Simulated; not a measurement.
# How long does CCSD(T) take for CH3AlBF?

CH3AlBF (SMILES B=[CH][AlH][F]) has 7 atoms, and is taken here as neutral and with spin multiplicity 1. A run at the CCSD(T)/def2-TZVPP level (177 basis functions) needed 25 s, on 2 threads of an Arm Neoverse V2. Every run below took under a minute.

Neighbour distances include: Al–F 1.66 Å, Al–C 1.92 Å, B–C 1.36 Å, Al–H 1.57 Å. Single points, run with an electronic-structure code. Settings: def2-TZVPP (177 functions). Hardware for each run: 2 threads of an Arm Neoverse V2.

| Method | Energy (hartree) | Correlation energy (hartree) | HOMO–LUMO gap (eV) | Wall time | Notes |
| --- | --- | --- | --- | --- | --- |
| PBE-D4 | −406.80697 | – | – | 1.9 s |  |
| r²SCAN-D4 | −407.02753 | – | – | 3.1 s |  |
| B3LYP-D4 | −407.17710 | – | – | 1.9 s |  |
| PBE0-D4 | −406.83939 | – | 6.24 | 2.0 s |  |
| ωB97M-V | −407.06547 | – | – | 6.5 s |  |
| CCSD(T) | −406.39377 | −0.62837 | – | 25 s | 8 frozen orbitals |

At the same numerical settings on the same kind of machine, r²SCAN-D4 took about 1.6 times as long as PBE-D4, ωB97M-V about 3.4 times and CCSD(T) about 13 times.

The CCSD(T) run was launched with `dft run in.yaml --threads 2 --pin off --events-out ev --progress --plain --max-ram 4352MiB`.

Each time is the wall time of a single run on a shared host, where other jobs can slow it. The program was a development build of December 2026, and later builds may differ in speed. Unless noted, its times include a search for a lower state from other starts. The results hold for the settings shown, and need not be converged.
